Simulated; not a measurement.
# TiSiH3OF3 at 3 levels of theory: results, times and hardware

TiSiH3OF3 has 9 atoms, and is taken here as neutral and with spin multiplicity 3, which need not be its ground state. A run at the PBE0-D4/def2-TZVP level (224 basis functions) finished in 37 s, on 4 threads of an Intel Xeon Platinum 8175M (Skylake). Every run below took under a minute.

Neighbour distances: Ti–F 1.74 Å, Ti–O 1.76 Å, Si–O 1.68 Å, Si–H 1.49 Å. Single points, run with an electronic-structure code. Settings: def2-TZVP (224 functions); unrestricted; no search from other starts. Each one ran with 4 threads of an Intel Xeon Platinum 8175M (Skylake).

| Method | Energy (hartree) | Wall time | Notes |
| --- | --- | --- | --- |
| PBE-D4 | −1515.09131 | 20 s | started from an earlier run |
| r²SCAN-D4 | −1515.60314 | 34 s | started from an earlier run |
| PBE0-D4 | −1515.11320 | 37 s |  |

No ratio to PBE-D4 is drawn for r²SCAN-D4 or PBE0-D4, because of different settings or a start from an earlier run.

The PBE0-D4 run was launched with `dft run in.yaml --threads 4 --pin off --events-out ev --progress --plain --max-ram 8704MiB`.

Times are wall-clock times, each measured once on a shared host, where other jobs can slow it. The times of the program are those of a development build of December 2026. The results hold for the settings shown, and need not be converged.
